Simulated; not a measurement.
# C4H6S2Si: results and run times by method

C4H6S2Si (SMILES [SiH3]c1sccc1S) has 13 atoms, and is taken here as neutral and with spin multiplicity 1. A run at the CCSD(T)/def2-SVP level (140 basis functions) needed 26 s, on 2 threads of an Intel Xeon Platinum 8259CL (Cascade Lake).

Neighbour distances include: C–S 1.72 to 1.77 Å, Si–C 1.87 Å, C–C 1.37 to 1.42 Å, S–H 1.35 Å. Single points, computed with an electronic-structure code. Each run used 2 threads of an Intel Xeon Platinum 8259CL (Cascade Lake).

| Method | Basis | Energy (hartree) | Correlation energy (hartree) | Wall time | Notes |
| --- | --- | --- | --- | --- | --- |
| MP2 | def2-TZVPP (334 functions) | −1240.14304 | −1.11384 | 19 s | 19 frozen orbitals |
| CCSD(T) | def2-SVP (140 functions) | −1239.46710 | −0.98982 | 26 s | 19 frozen orbitals |

No cost ratio is given, since the runs differ in settings.

Another geometry was used too. Neighbour distances include: C–S 1.72 to 1.76 Å, Si–C 1.88 Å, C–C 1.36 to 1.42 Å, S–H 1.33 Å. Single point, computed with an electronic-structure code. Settings: def2-SVP (140 functions); no search from other starts. r²SCAN-D4 took 4.8 s on 2 threads of an Intel Xeon Platinum 8259CL (Cascade Lake). Result: energy −1241.27418 hartree, HOMO–LUMO gap 4.00 eV.

The CCSD(T)/def2-SVP run was launched with `dft run input.yaml --threads 2 --pin off --max-ram 5220MiB --events-out events.jsonl --progress --plain --runs-dir runs`.

Times are wall-clock times, each measured once on a host shared with other jobs, which makes it rough. The times of the program are those of a development build of December 2026. Unless noted, its times include a search for a lower state from other starts. The results hold for the settings shown, and need not be converged.
